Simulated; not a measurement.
# Si2N2H10O: results and run times by method

Si2N2H10O has 15 atoms, and is taken here as neutral and with spin multiplicity 1. A geometry optimisation at the B3LYP-D4/def2-SVP level (128 basis functions) took 91 s, on 4 threads of an Arm Neoverse V1.

Neighbour distances at the start: Si–O 1.66 to 1.67 Å, Si–N 1.73 Å, Si–H 1.48 to 1.50 Å, N–H 1.02 to 1.03 Å. No bond of normal length joins Si2NH7O and NH3, which come within 2.21 Å. Geometry optimisation, run with an electronic-structure code. Settings: def2-SVP (128 functions). B3LYP-D4 took 91 s on 4 threads of an Arm Neoverse V1. Result: energy −769.56009 hartree, dipole 2.23 D.

Neighbour distances at the start: Si–O 1.70 to 1.74 Å, Si–N 1.76 Å, Si–H 1.50 to 1.52 Å, N–H 1.02 to 1.03 Å. No bond of normal length joins Si2NH7O and NH3, which come within 2.27 Å. Geometry optimisation, computed with an electronic-structure code. Settings: cc-pVDZ (128 functions). PBE-D4 took 89 s on 4 threads of an Arm Neoverse N1. Result: energy −769.28374 hartree, dipole 2.89 D.

The B3LYP-D4/def2-SVP run was launched with `dft run input.yaml --threads 4 --pin off --max-ram 5120MiB --backend cpu --events-out ev --progress --plain --runs-dir out`.

Times are wall-clock times, each measured once on a host shared with other jobs, which makes it rough. The times of the program are those of a development build of December 2026. Unless noted, its times include a search for a lower state from other starts. Results belong to these settings; their convergence is not shown here.
